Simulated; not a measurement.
How long does CCSD(T) take for SnTe2?

SnTe2 has 3 atoms, and is taken here with a charge of −1 and with spin multiplicity 2. A run at the CCSD(T)/def2-SVPD level (102 basis functions) needed 14 s, on 4 threads of an Arm Neoverse V2, building on an earlier run.

Neighbour distances: Sn–Te 2.69 Å. Single points, computed with an electronic-structure code. Settings: unrestricted; no search from other starts. Hardware for each run: 4 threads of an Arm Neoverse V2.

Method     Basis                       Energy (hartree)  Correlation energy (hartree)  Wall time  Notes
PBE-D4     def2-TZVPD (174 functions)  −750.51904        –                             2.8 s      core potential; started from an earlier run
B97M-V     def2-TZVPD (174 functions)  −750.48844        –                             11 s       core potential; started from an earlier run
r²SCAN-D4  def2-TZVPD (174 functions)  −750.81678        –                             6.0 s      core potential; started from an earlier run
HF         STO-3G (81 functions)       −19057.57628      –                             2.0 s
HSE06-D4   def2-TZVPD (174 functions)  −750.55089        –                             4.8 s      core potential; started from an earlier run
LC-ωPBE    def2-TZVPD (174 functions)  −750.58901        –                             8.5 s      core potential; started from an earlier run
PBE0-D4    def2-TZVPD (174 functions)  −750.55449        –                             4.4 s      core potential; started from an earlier run
B2PLYP     def2-TZVPD (174 functions)  −749.96351        –                             6.5 s      12 frozen orbitals; core potential; started from an earlier run
MP2        def2-TZVPD (174 functions)  −748.73459        −1.22229                      4.8 s      12 frozen orbitals; core potential; started from an earlier run
RPA@PBE    def2-TZVPD (174 functions)  −749.03545        −1.57374                      8.0 s      12 frozen orbitals; core potential; started from an earlier run
CCSD(T)    def2-SVPD (102 functions)   −747.86683        −0.37586                      14 s       12 frozen orbitals; core potential; started from an earlier run

No ratio to PBE-D4/def2-TZVPD is drawn for the higher levels, because of different settings or a start from an earlier run. The highest filled level lies above zero in at least one run, where the extra charge is then held only by the finite basis.

The CCSD(T)/def2-SVPD run was launched with:
    dft run in.yaml --threads 4 --pin off --events-out ev --progress --plain --max-ram 3916MiB

Times are wall-clock times, each measured once on a shared host, where other jobs can slow it. The times of the program are those of a development build of December 2026. Results belong to these settings; their convergence is not shown here.
